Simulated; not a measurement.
The cost of calculations on C3H8BClSi

C3H8BClSi (SMILES C=CB(Cl)C[SiH3]) has 14 atoms, and is taken here as neutral and with spin multiplicity 1. A run at the CCSD(T)/def2-SVP level (132 basis functions) took 20 s, on 2 threads of an Intel Xeon at 2.7 GHz. Every run below took under a minute.

Neighbour distances include: B–Cl 1.78 Å, Si–C 1.90 Å, C–C 1.35 Å, B–C 1.55 Å. Single points, run with an electronic-structure code. Each run used 2 threads of an Intel Xeon at 2.7 GHz.

Method   Basis                       Energy (hartree)  Correlation energy (hartree)  Wall time  Notes
MP2      def2-TZVPP (320 functions)  −892.40403        −0.91032                      16 s       14 frozen orbitals
CCSD(T)  def2-SVP (132 functions)    −891.90576        −0.82394                      20 s       14 frozen orbitals

No ratio is drawn from the two times, since the runs differ in settings.

Another geometry was used too. Neighbour distances include: B–Cl 1.72 Å, Si–C 1.92 Å, C–C 1.33 Å, B–C 1.56 Å. Single point, run with an electronic-structure code. Settings: def2-SVP (132 functions); no search from other starts. r²SCAN-D4 took 2.5 s on 2 threads of an Intel Xeon at 2.7 GHz. Result: energy −893.21963 hartree.

The CCSD(T)/def2-SVP run was launched with:
    dft run input.yaml --threads 2 --pin off --max-ram 5220MiB --events-out events.jsonl --progress --plain --runs-dir runs

Each time is the wall time of a single run on a shared host, where other jobs can slow it. The times of the program are those of a development build of December 2026. Unless noted, its times include a search for a lower state from other starts. The results hold for the settings shown, and need not be converged.
